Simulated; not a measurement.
How long does r²SCAN take for Te3S?

The system is a crystal of composition Te3S. A relaxation of cell and atoms at the r²SCAN level (4 atoms, 4×4×4 k mesh) finished in 13 s, on 1 thread of an Intel Xeon 6975P-C (Granite Rapids). Every run below took under a minute.

Starting cell: 4 atoms, space group Pm-3m, edges of 4.891 Å, angles of 90°, 29.25 Å³ per atom. Relaxations of cell and atoms, computed with an electronic-structure code. Settings: a 4×4×4 k mesh; no spin polarisation.

Method  Basis        Relaxed volume (Å³/atom)  Gap (eV)  Wall time  Hardware
PBE     PAW, 420 eV  25.18                     none      6.7 s      1 thread, Intel Xeon Platinum 8488C (Sapphire Rapids)
r²SCAN  PAW, 500 eV  24.89                     none      13 s       1 thread, Intel Xeon 6975P-C (Granite Rapids)

No ratio is drawn from the two times, since the runs differ in hardware and settings.

The r²SCAN run was launched with:
    dft run input.yaml --threads 1 --pin off --max-ram 2560MiB --backend cpu --events-out ev --progress --plain --runs-dir out

Each time is the wall time of a single run on a host shared with other jobs, which makes it rough. The program was a development build of December 2026, and later builds may differ in speed. Results belong to these settings; their convergence is not shown here.
